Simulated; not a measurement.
# C6H8Se: results and run times by method

C6H8Se (SMILES Cc1cc[se]c1C) has 15 atoms, and is taken here as neutral and with spin multiplicity 1. A run at the CCSD(T)/def2-SVP level (156 basis functions) finished in 32 s, on 2 threads of an Intel Xeon 6975P-C (Granite Rapids). Every run below took under a minute.

Neighbour distances: C–Se 1.87 to 1.88 Å, C–C 1.38 to 1.51 Å, C–H 1.10 to 1.11 Å. Single points, run with an electronic-structure code. Each run used 2 threads of an Intel Xeon 6975P-C (Granite Rapids).
- MP2 (def2-TZVPP, 346 functions; 15 frozen orbitals): 15 s; energy −2633.03442 hartree, correlation energy −1.26990 hartree
- CCSD(T) (def2-SVP, 156 functions; 15 frozen orbitals): 32 s; energy −2632.36208 hartree, correlation energy −1.14684 hartree

No cost ratio is given, since the runs differ in settings.

Another geometry was used too. Neighbour distances: C–Se 1.86 to 1.88 Å, C–C 1.35 to 1.50 Å, C–H 1.07 to 1.09 Å. Single point, computed with an electronic-structure code. Settings: def2-SVP (156 functions); no search from other starts. r²SCAN-D4 took 2.1 s on 2 threads of an Intel Xeon 6975P-C (Granite Rapids). Result: energy −2634.38771 hartree, HOMO–LUMO gap 4.43 eV.

The CCSD(T)/def2-SVP run was launched with `dft run input.yaml --threads 2 --pin off --max-ram 5220MiB --events-out events.jsonl --progress --plain --runs-dir runs`.

Times are wall-clock times, each measured once on a shared host, where other jobs can slow it. The program was a development build of December 2026, and later builds may differ in speed. Unless noted, its times include a search for a lower state from other starts. The results hold for the settings shown, and need not be converged.
